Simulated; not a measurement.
# What r²SCAN and CCSD(T) cost for C2H12B2P2

C2H12B2P2 (SMILES C[B-]1(C)[PH2+][BH2-][PH2+]1) has 18 atoms, and is taken here as neutral and with spin multiplicity 1. A run at the CCSD(T)/def2-SVP level (152 basis functions) took 23 s, on 4 threads of an Arm Neoverse V1. Every run below took under a minute.

Neighbour distances include: B–P 1.99 to 2.04 Å, B–C 1.61 Å, P–H 1.42 Å, C–H 1.10 Å. Single points, computed with an electronic-structure code. Each one ran with 4 threads of an Arm Neoverse V1.

| Method | Basis | Energy (hartree) | Correlation energy (hartree) | Wall time | Notes |
| --- | --- | --- | --- | --- | --- |
| MP2 | def2-TZVPP (376 functions) | −814.56043 | −0.92382 | 9.9 s | 14 frozen orbitals |
| CCSD(T) | def2-SVP (152 functions) | −814.13110 | −0.86704 | 23 s | 14 frozen orbitals |

No ratio is drawn from the two times, since the runs differ in settings.

Another geometry was used too. Neighbour distances include: B–P 1.96 to 1.99 Å, B–C 1.62 Å, P–H 1.39 Å, C–H 1.09 Å. Single point, computed with an electronic-structure code. Settings: def2-SVP (152 functions); no search from other starts. r²SCAN-D4 took 2.1 s on 4 threads of an Arm Neoverse V1. Result: energy −815.41145 hartree.

The CCSD(T)/def2-SVP run was launched with `dft run input.yaml --threads 4 --pin off --max-ram 7830MiB --events-out events.jsonl --progress --plain --runs-dir runs`.

Each time is the wall time of a single run on a shared host, where other jobs can slow it. The times of the program are those of a development build of December 2026. Unless noted, its times include a search for a lower state from other starts. The results hold for the settings shown, and need not be converged.
